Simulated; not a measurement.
# CH5AlMgSn at 2 levels of theory: results, times and hardware

CH5AlMgSn has 9 atoms, and is taken here as neutral and with spin multiplicity 1. A run at the r²SCAN-D4/def2-SVP level (101 basis functions) needed 2.5 s, on 2 threads of an Arm Neoverse V1. Every run below took under ten seconds.

Neighbour distances include: Al–Sn 3.08 Å, Mg–Sn 2.64 Å, Mg–Al 2.81 Å, Al–C 1.92 Å. Single points, computed with an electronic-structure code. Each run used 2 threads of an Arm Neoverse V1.

| Method | Basis | Energy (hartree) | Wall time | Notes |
| --- | --- | --- | --- | --- |
| r²SCAN-D4 | def2-SVP (101 functions) | −697.71749 | 2.5 s | no search from other starts; core potential |
| HF | STO-3G (55 functions) | −6439.63005 | 0.46 s |  |

No cost ratio is given, since the runs differ in settings.

The r²SCAN-D4/def2-SVP run was launched with `dft run input.yaml --threads 2 --pin off --max-ram 4350MiB --events-out events.jsonl --progress --plain --runs-dir runs`.

Each time is the wall time of a single run on a shared host, where other jobs can slow it. The program was a development build of December 2026, and later builds may differ in speed. Unless noted, its times include a search for a lower state from other starts. Results belong to these settings; their convergence is not shown here.
